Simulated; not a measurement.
The cost of calculations on C6H14O2

C6H14O2 (SMILES CCC(C)(CO)OC) has 22 atoms, and is taken here as neutral and with spin multiplicity 1. A run at the r²SCAN-D4/def2-SVP level (182 basis functions) took 2.5 s, on 2 threads of an Intel Xeon 6975P-C (Granite Rapids). Every run below took under ten seconds.

Neighbour distances: C–O 1.40 to 1.43 Å, C–C 1.53 to 1.54 Å, O–H 0.97 Å, C–H 1.09 to 1.10 Å. Single points, computed with an electronic-structure code. Hardware for each run: 2 threads of an Intel Xeon 6975P-C (Granite Rapids).

Method     Basis                     Energy (hartree)  HOMO–LUMO gap (eV)  Wall time  Notes
r²SCAN-D4  def2-SVP (182 functions)  −386.98825        7.32                2.5 s      no search from other starts
HF         STO-3G (54 functions)     −380.28017        –                   0.34 s

No ratio is drawn from the two times, since the runs differ in settings.

The r²SCAN-D4/def2-SVP run was launched with:
    dft run input.yaml --threads 2 --pin off --max-ram 5220MiB --events-out events.jsonl --progress --plain --runs-dir runs

Each time is the wall time of a single run on a host shared with other jobs, which makes it rough. The program was a development build of December 2026, and later builds may differ in speed. Unless noted, its times include a search for a lower state from other starts. The results hold for the settings shown, and need not be converged.
